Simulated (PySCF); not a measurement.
# The cost of calculations on C7H14Ge

C7H14Ge (SMILES C=C[CH]1[GeH2][CH2]C1CC) has 22 atoms, and is taken here as neutral and with spin multiplicity 1. An NMR calculation at the PBE0/pcSseg-1 level (230 basis functions) needed 74 s in PySCF, on 1 thread of an Arm Neoverse V1. Every run below took under five minutes.

Neighbour distances: Ge–C 1.97 to 2.00 Å, C–C 1.34 to 1.57 Å, Ge–H 1.54 Å, C–H 1.09 to 1.11 Å. NMR calculations, run with PySCF 2.14.0 (with in-house routines). Settings: pcSseg-1 (230 functions); density fitting. Each one ran with 1 thread of an Arm Neoverse V1.
- PBE0 (also field gradients and fields on a grid): 74 s; mean C shielding 124.4 ppm, mean H shielding 28.51 ppm, HOMO–LUMO gap 6.85 eV
- ωB97X-D: 79 s; mean C shielding 125.1 ppm, mean H shielding 28.67 ppm, HOMO–LUMO gap 10.39 eV

No ratio is drawn from the two times, since the runs differ in settings.

Times are wall-clock times, each measured once on a host shared with other jobs, which makes it rough. Results belong to these settings; their convergence is not shown here.
